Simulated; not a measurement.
# What PBE and PBE0 cost for Bi8H10O17

Bi8H10O17 has 35 atoms, and is taken here as neutral and with spin multiplicity 3, which need not be its ground state. A run at the PBE0-D4/def2-SVP level (496 basis functions) needed 36 s, on one NVIDIA H100 GPU and 2 threads of an AMD EPYC 7R13 (Zen 3). Every run below took under a minute.

Neighbour distances: Bi–Bi 3.39 to 3.68 Å, Bi–O 2.09 to 2.65 Å, O–H 0.98 to 1.04 Å. Single points, computed with an electronic-structure code. Settings: def2-SVP (496 functions); unrestricted; no search from other starts; density fitting; core potential. Each one ran with one NVIDIA H100 GPU and 2 threads of an AMD EPYC 7R13 (Zen 3).
- PBE-D4 (started from an earlier run): 26 s; energy −3000.30531 hartree
- PBE0-D4: 36 s; energy −2999.90692 hartree

No cost ratio is given, since the runs differ in settings. A busy host probably lengthened the run of PBE-D4.

The PBE0-D4 run was launched with `dft run in.yaml --threads 2 --pin off --events-out ev --progress --plain --max-ram 32768MiB --backend cuda --devices 0, --max-vram 18GiB`.

Times are wall-clock times, each measured once on a shared host, where other jobs can slow it. Other jobs may have used the GPU too. The times of the program are those of a development build of December 2026. The results hold for the settings shown, and need not be converged.
